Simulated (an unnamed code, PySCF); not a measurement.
# C4H3 at 6 levels of theory: results, times and hardware

C4H3 (SMILES [CH]=C=C=C) has 7 atoms, and is taken here as neutral and with spin multiplicity 2. A run at the CCSD(T)/def2-SVP level (71 basis functions) needed 25 s in the unnamed code, on 1 thread of an Intel Xeon at 2.5 GHz (Skylake/Cascade Lake).

Neighbour distances: C–C 1.25 to 1.33 Å, C–H 1.08 to 1.11 Å. Single points, computed with the unnamed code. Settings: unrestricted. Hardware for each run: 1 thread of an Intel Xeon at 2.5 GHz (Skylake/Cascade Lake).
- PBE0 (def2-TZVPD, 175 functions; also forces): 19 s; energy −153.93013 hartree, dipole 0.07 D
- MP2 (def2-TZVPP, 166 functions; 4 frozen orbitals): 21 s; energy −153.67566 hartree, correlation energy −0.53394 hartree
- CCSD(T) (def2-SVP, 71 functions; 4 frozen orbitals): 25 s; energy −153.49557 hartree, correlation energy −0.52335 hartree

No ratio to PBE0/def2-TZVPD is drawn for MP2/def2-TZVPP or CCSD(T)/def2-SVP, since the runs differ in settings. ⟨S²⟩ of the unrestricted determinant reaches 1.52, against 0.75 for a pure spin state. The T1 diagnostic reaches 0.060, so coupled cluster is less dependable here than usual.

Another geometry was used too. Neighbour distances: C–C 1.24 to 1.33 Å, C–H 1.07 to 1.10 Å. Single points, run with PySCF 2.14.0 (with in-house routines). Settings: def2-TZVP (142 functions); unrestricted; density fitting. Each run used 1 thread of an AMD EPYC.
- PBE-D3(BJ): energy −153.93018 hartree, dipole 0.09 D
- M06-2X: energy −154.05189 hartree, dipole 0.10 D

Another geometry was used too. Neighbour distances: C–C 1.23 to 1.31 Å, C–H 1.05 to 1.09 Å. Single point, computed with the unnamed code. Settings: def2-SVP (71 functions); unrestricted; no search from other starts. r²SCAN-D4 took 6.0 s on 1 thread of an Intel Xeon at 2.5 GHz (Skylake/Cascade Lake). Result: energy −153.86090 hartree.

The CCSD(T)/def2-SVP run was launched with `dft run input.yaml --threads 1 --pin off --max-ram 2610MiB --events-out events.jsonl --progress --plain --runs-dir runs`.

Times are wall-clock times, each measured once on a shared host, where other jobs can slow it. The times of the unnamed code are those of a development build of December 2026. Unless noted, its times include a search for a lower state from other starts. The results hold for the settings shown, and need not be converged.
